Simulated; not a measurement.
# The cost of calculations on C2H2FGa

C2H2FGa (SMILES FC=[CH][Ga]) has 6 atoms, and is taken here as neutral and with spin multiplicity 1. A run at the CCSD(T)/def2-TZVP level (153 basis functions) finished in 1.7 min, on 1 thread of an Intel Xeon at 2.5 GHz (Skylake/Cascade Lake). Every run below took under five minutes.

Neighbour distances: Ga–C 2.06 Å, C–F 1.37 Å, C–C 1.33 Å, C–H 1.09 Å. Single points, computed with an electronic-structure code. Each one ran with 1 thread of an Intel Xeon at 2.5 GHz (Skylake/Cascade Lake).
- PBE0 (def2-TZVPD, 186 functions; also forces): 18 s; energy −2101.69656 hartree, HOMO–LUMO gap 4.46 eV, dipole 1.46 D
- CCSD(T) (def2-TZVP, 153 functions; 12 frozen orbitals): 1.7 min; energy −2100.42230 hartree, correlation energy −0.80424 hartree

No ratio is drawn from the two times, since the runs differ in settings.

Another geometry was used too. Neighbour distances: Ga–C 2.20 Å, C–F 1.44 Å, C–C 1.32 Å, C–H 1.08 to 1.09 Å. Single point, computed with an electronic-structure code. Settings: def2-SVP (84 functions); no search from other starts. r²SCAN-D4 took 3.6 s on 1 thread of an Intel Xeon at 2.5 GHz (Skylake/Cascade Lake). Result: energy −2101.57574 hartree.

The CCSD(T)/def2-TZVP run was launched with `dft run input.yaml --threads 1 --pin off --max-ram 2610MiB --events-out events.jsonl --progress --plain --runs-dir runs`.

Times are wall-clock times, each measured once on a shared host, where other jobs can slow it. The times of the program are those of a development build of December 2026. Unless noted, its times include a search for a lower state from other starts. Results belong to these settings; their convergence is not shown here.
